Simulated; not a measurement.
# Timings for CH4BS: PBE, CCSD(T) and more

CH4BS has 7 atoms, and is taken here as neutral and with spin multiplicity 2. A run at the CCSD(T)/def2-TZVPP level (160 basis functions) took 62 s, on 2 threads of an Arm Neoverse V2. Every run below took under five minutes.

Neighbour distances: B–S 1.62 Å, B–C 1.47 Å, C–H 1.08 Å, H–H 0.75 Å. No bond of normal length joins CH2BS and H2, which come within 3.05 Å. Single points, computed with an electronic-structure code. Settings: def2-TZVPP (160 functions); unrestricted. Hardware for each run: 2 threads of an Arm Neoverse V2.

| Method | Energy (hartree) | Correlation energy (hartree) | Wall time | Notes |
| --- | --- | --- | --- | --- |
| PBE-D4 | −463.26702 | – | 1.9 s |  |
| r²SCAN-D4 | −463.47038 | – | 4.9 s |  |
| B3LYP-D4 | −463.57394 | – | 3.1 s |  |
| PBE0-D4 | −463.30913 | – | 3.1 s |  |
| ωB97M-V | −463.46908 | – | 9.5 s |  |
| CCSD(T) | −462.90183 | −0.49063 | 62 s | 7 frozen orbitals |

No ratio to PBE-D4 is drawn for the higher levels, because of different settings or searches for a lower state.

The CCSD(T) run was launched with `dft run in.yaml --threads 2 --pin off --events-out ev --progress --plain --max-ram 4352MiB`.

Each time is the wall time of a single run on a host shared with other jobs, which makes it rough. The program was a development build of December 2026, and later builds may differ in speed. Unless noted, its times include a search for a lower state from other starts. The results hold for the settings shown, and need not be converged.
